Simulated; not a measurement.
# Timings for C4H4F2N2: r²SCAN, CCSD(T) and more

C4H4F2N2 (SMILES FC(F)c1ncc[nH]1) has 12 atoms, and is taken here as neutral and with spin multiplicity 1. A run at the CCSD(T)/def2-SVP level (132 basis functions) took 25 s, on 4 threads of an Arm Neoverse V1. Every run below took under a minute.

Neighbour distances include: C–F 1.36 Å, C–N 1.31 to 1.37 Å, C–C 1.38 to 1.49 Å, N–H 1.01 Å. Single points, computed with an electronic-structure code. Each one ran with 4 threads of an Arm Neoverse V1.
- MP2 (def2-TZVPP, 304 functions; 8 frozen orbitals): 6.6 s; energy −463.28316 hartree, correlation energy −1.52759 hartree
- CCSD(T) (def2-SVP, 132 functions; 8 frozen orbitals): 25 s; energy −462.49260 hartree, correlation energy −1.28257 hartree

No ratio is drawn from the two times, since the runs differ in settings.

Another geometry was used too. Neighbour distances include: C–F 1.36 Å, C–N 1.31 to 1.36 Å, C–C 1.37 to 1.49 Å, N–H 1.01 Å. Single point, computed with an electronic-structure code. Settings: def2-SVP (132 functions); no search from other starts. r²SCAN-D4 took 1.8 s on 4 threads of an Arm Neoverse V1. Result: energy −463.43888 hartree.

The CCSD(T)/def2-SVP run was launched with `dft run input.yaml --threads 4 --pin off --max-ram 7830MiB --events-out events.jsonl --progress --plain --runs-dir runs`.

Times are wall-clock times, each measured once on a shared host, where other jobs can slow it. The program was a development build of December 2026, and later builds may differ in speed. Unless noted, its times include a search for a lower state from other starts. The results hold for the settings shown, and need not be converged.
